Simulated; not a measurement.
Hf32P2O62 at 2 levels of theory: results, times and hardware

The system is a supercell of composition Hf32P2O62. A run at the HSE06 level (96 atoms, 1×1×1 shifted k mesh) took 2.1 min, on one NVIDIA H100 GPU and 4 threads of an AMD EPYC 7R13 (Zen 3). Every run below took under five minutes.

Cell: 96 atoms, edges of 10.192, 10.353 and 10.541 Å, angles of 90°, 99.6° and 90°, 11.42 Å³ per atom. Single point with forces, populations and analysis of states, run with an electronic-structure code. Settings: plane waves to 420 eV with PAW; a 1×1×1 shifted k mesh; no spin polarisation; symmetry off. HSE06 took 2.1 min on one NVIDIA H100 GPU and 4 threads of an AMD EPYC 7R13 (Zen 3). Result: gap 2.53 eV, largest force 0.261 eV/Å.

Starting cell: 96 atoms, edges of 10.192, 10.353 and 10.541 Å, angles of 90°, 99.6° and 90°, 11.42 Å³ per atom. Its atoms' positions may differ from those above. Relaxation of the atoms, computed with an electronic-structure code. Further output: populations. Settings: plane waves to 420 eV with PAW; a 1×1×1 shifted k mesh; no spin polarisation; symmetry off. PBEsol took 42 s on one NVIDIA H100 GPU and 4 threads of an AMD EPYC 7R13 (Zen 3). Result: gap 1.61 eV.

The HSE06 run was launched with:
    dft run in.yaml --threads 4 --pin off --max-ram 61750MiB --runs-dir r --events-out ev --progress --plain --backend cuda --devices 0, --max-vram 37GiB

Times are wall-clock times, each measured once on a shared host, where other jobs can slow it. Other jobs may have used the GPU too. The times of the program are those of a development build of December 2026. Gaps lie between the cell's highest filled and lowest empty level on the k mesh. The results hold for the settings shown, and need not be converged.
